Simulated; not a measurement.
# C3H4AlClO3 at 2 levels of theory: results, times and hardware

C3H4AlClO3 has 12 atoms, and is taken here as neutral and with spin multiplicity 1. A run at the r²SCAN-D4/def2-SVP level (140 basis functions) took 4.2 s, on 2 threads of an Arm Neoverse V1.

Neighbour distances include: Al–Cl 2.00 Å, Al–O 1.75 to 2.02 Å, Al–C 2.40 Å, C–O 1.23 to 1.37 Å. Single points, computed with an electronic-structure code. Hardware for each run: 2 threads of an Arm Neoverse V1.

| Method | Basis | Energy (hartree) | HOMO–LUMO gap (eV) | Wall time | Notes |
| --- | --- | --- | --- | --- | --- |
| r²SCAN-D4 | def2-SVP (140 functions) | −1044.47613 | 3.50 | 4.2 s | no search from other starts |
| HF | STO-3G (52 functions) | −1029.85237 | – | 0.38 s |  |

No ratio is drawn from the two times, since the runs differ in settings.

The r²SCAN-D4/def2-SVP run was launched with `dft run input.yaml --threads 2 --pin off --max-ram 6090MiB --events-out events.jsonl --progress --plain --runs-dir runs`.

Each time is the wall time of a single run on a host shared with other jobs, which makes it rough. The times of the program are those of a development build of December 2026. Unless noted, its times include a search for a lower state from other starts. Results belong to these settings; their convergence is not shown here.
